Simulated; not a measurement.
# How long does CCSDT(Q) take for InH4?

InH4 has 5 atoms, and is taken here with a charge of +1 and with spin multiplicity 1. A run at the CCSDT(Q)/def2-SVP level (46 basis functions) took 16 s, on 1 thread of an Arm Neoverse V2.

Neighbour distances: In–H 1.80 Å. Single points, computed with an electronic-structure code. Settings: unrestricted; core potential.

| Method | Basis | Energy (hartree) | Correlation energy (hartree) | Wall time | Hardware | Notes |
| --- | --- | --- | --- | --- | --- | --- |
| PBE | def2-SVP (46 functions) | −192.02297 | – | 7.0 s | 1 thread, Arm Neoverse V2 |  |
| B97M-V | def2-SVP (46 functions) | −192.02658 | – | 28 s | 1 thread, Arm Neoverse V2 |  |
| r²SCAN | def2-SVP (46 functions) | −192.10319 | – | 12 s | 1 thread, Arm Neoverse V2 | also forces |
| HF | def2-SVP (46 functions) | −191.05804 | – | 1.4 s | 1 thread, Arm Neoverse V2 |  |
| B3LYP | def2-SVP (46 functions) | −192.10311 | – | 4.8 s | 1 thread, Arm Neoverse V2 |  |
| PBE0 | def2-SVP (46 functions) | −192.02444 | – | 6.5 s | 1 thread, Arm Neoverse V2 | also forces |
| ωB97M-V | def2-SVP (46 functions) | −191.94602 | – | 23 s | 1 thread, Arm Neoverse V2 | also forces |
| PBE-QIDH | def2-SVP (46 functions) | −191.72646 | – | 6.5 s | 1 thread, Arm Neoverse V2 | 9 frozen orbitals |
| MP2 | def2-SVP (46 functions) | −191.11296 | −0.05492 | 1.4 s | 1 thread, Arm Neoverse V2 | 9 frozen orbitals |
| RPA@PBE | def2-SVP (46 functions) | −191.20682 | −0.17432 | 9.0 s | 1 thread, Arm Neoverse V2 | 9 frozen orbitals |
| CCSD(T) | def2-SVP (46 functions) | −191.13911 | −0.08108 | 3.1 s | 1 thread, Arm Neoverse V2 | 9 frozen orbitals; also forces |
| CCSD(T) | def2-TZVPP (106 functions) | −191.16495 | −0.09497 | 30 s | 1 × NVIDIA H100 + 2 threads, AMD EPYC 7R13 (Zen 3) | 9 frozen orbitals |
| CCSDT(Q) | def2-SVP (46 functions) | −191.14007 | −0.08202 | 16 s | 1 thread, Arm Neoverse V2 | 9 frozen orbitals |

No ratio to PBE/def2-SVP is drawn for the higher levels, because of different hardware or settings or searches for a lower state. ⟨S²⟩ of the unrestricted determinant reaches 1.13, against 0.00 for a pure spin state. CCSDT(Q)/def2-SVP lies 0.96 millihartree below CCSD(T)/def2-SVP.

The CCSDT(Q)/def2-SVP run was launched with `dft run in.yaml --threads 1 --pin off --events-out ev --progress --plain --max-ram 2393MiB`.

Times are wall-clock times, each measured once on a shared host, where other jobs can slow it. Other jobs may have used the GPU too. The program was a development build of December 2026, and later builds may differ in speed. Unless noted, its times include a search for a lower state from other starts. Results belong to these settings; their convergence is not shown here.
